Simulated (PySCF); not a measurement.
# Timings for EuH2OF3: M06-L and CAM-B3LYP

EuH2OF3 has 7 atoms, and is taken here as neutral and with spin multiplicity 1. A run at the CAM-B3LYP level (99 basis functions) took 5.1 s in PySCF, on 2 threads of an Arm Neoverse V2, building on an earlier run. Every run below took under ten seconds.

Neighbour distances: Eu–F 2.06 Å, Eu–O 2.46 Å, O–H 0.97 Å. Single points with forces, computed with PySCF 2.14.0. Settings: Eu lcecp-1-SVP with ECP52, F def2-SVP, O def2-SVP, H def2-SVP (99 functions); density fitting; 6 f electrons in the core, outside the multiplicity; started from an earlier run. Each run used 2 threads of an Arm Neoverse V2.

| Method | Energy (hartree) | HOMO–LUMO gap (eV) | Dipole (D) | Wall time |
| --- | --- | --- | --- | --- |
| M06-L | −411.22071 | 6.51 | 6.62 | 6.0 s |
| CAM-B3LYP | −411.13951 | 10.36 | 6.79 | 5.1 s |

No ratio is drawn from the two times, because of a start from an earlier run.

The CAM-B3LYP run was launched with `OMP_NUM_THREADS=2 python run.py`.

Each time is the wall time of a single run on a host shared with other jobs, which makes it rough. The results hold for the settings shown, and need not be converged.
